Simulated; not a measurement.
# What LDA and CCSD(T) cost for CH4INOSi

CH4INOSi (SMILES N=C(I)O[SiH3]) has 9 atoms, and is taken here as neutral and with spin multiplicity 1. A run at the CCSD(T)/def2-TZVPP level (241 basis functions) took 4.1 min, on 4 threads of an Arm Neoverse V2.

Neighbour distances include: C–I 2.11 Å, Si–O 1.68 Å, C–O 1.33 Å, C–N 1.25 Å. Single points, run with an electronic-structure code. Settings: core potential. Each one ran with 4 threads of an Arm Neoverse V2.

| Method | Basis | Energy (hartree) | Correlation energy (hartree) | HOMO–LUMO gap (eV) | Dipole (D) | Wall time | Notes |
| --- | --- | --- | --- | --- | --- | --- | --- |
| LDA | def2-TZVPP (241 functions) | −754.86052 | – | 4.23 | – | 1.4 s |  |
| BLYP-D4 | def2-TZVPP (241 functions) | −757.70192 | – | 4.23 | – | 2.3 s |  |
| B97M-V | def2-TZVPP (241 functions) | −757.65884 | – | 4.90 | – | 9.0 s |  |
| r²SCAN-D4 | def2-TZVPP (241 functions) | −757.78300 | – | 4.81 | 3.04 | 5.5 s | also forces |
| HSE06-D4 | def2-TZVPP (241 functions) | −757.46873 | – | 5.65 | – | 3.8 s |  |
| PBE0-D4 | def2-TZVPP (241 functions) | −757.48548 | – | 6.43 | – | 3.4 s |  |
| ωB97X-V | def2-TZVPP (241 functions) | −757.66642 | – | 10.86 | – | 8.5 s |  |
| PBE-QIDH | def2-TZVPP (241 functions) | −757.21509 | – | – | – | 7.0 s | 12 frozen orbitals |
| MP2 | def2-QZVPP (443 functions) | −756.65119 | −1.43744 | – | – | 21 s | 12 frozen orbitals |
| RPA@PBE | def2-TZVPP (241 functions) | −756.90124 | −1.77317 | – | – | 7.0 s | 12 frozen orbitals |
| CCSD(T) | def2-TZVPP (241 functions) | −756.44626 | −1.25105 | – | – | 4.1 min | 12 frozen orbitals |

At the same numerical settings on the same kind of machine, PBE-QIDH/def2-TZVPP took about 5.2 times as long as LDA/def2-TZVPP, RPA@PBE/def2-TZVPP about 5.2 times and CCSD(T)/def2-TZVPP about 180 times. No ratio to LDA/def2-TZVPP is drawn for r²SCAN-D4/def2-TZVPP or MP2/def2-QZVPP, since the runs differ in settings.

The CCSD(T)/def2-TZVPP run was launched with `dft run in.yaml --threads 4 --pin off --events-out ev --progress --plain --max-ram 10444MiB`.

Each time is the wall time of a single run on a host shared with other jobs, which makes it rough. The program was a development build of December 2026, and later builds may differ in speed. Unless noted, its times include a search for a lower state from other starts. Results belong to these settings; their convergence is not shown here.
